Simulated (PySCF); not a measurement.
# Timings for C6H4NP: BP86 and PBE0

C6H4NP (SMILES C#Cc1ccncp1) has 12 atoms, and is taken here as neutral and with spin multiplicity 1. An NMR calculation at the PBE0/pcSseg-1 level (163 basis functions) took 18 s in PySCF, on 1 thread of an Arm Neoverse V2. Every run below took under a minute.

Neighbour distances: C–P 1.75 to 1.76 Å, C–N 1.31 to 1.32 Å, C–C 1.20 to 1.41 Å, C–H 1.05 to 1.09 Å. NMR calculations, computed with PySCF 2.14.0 (with in-house routines). Settings: density fitting. Hardware for each run: 1 thread of an Arm Neoverse V2.

| Method | Basis | Mean C shielding (ppm) | Mean H shielding (ppm) | HOMO–LUMO gap (eV) | Wall time | Notes |
| --- | --- | --- | --- | --- | --- | --- |
| BP86 | def2-SVPD (196 functions) | 62.5 | 23.94 | 2.74 | 28 s |  |
| PBE0 | pcSseg-1 (163 functions) | 46.8 | 23.79 | 4.93 | 18 s | also field gradients and a triplet excitation |

No cost ratio is given, since the runs differ in settings.

Times are wall-clock times, each measured once on a host shared with other jobs, which makes it rough. Results belong to these settings; their convergence is not shown here.
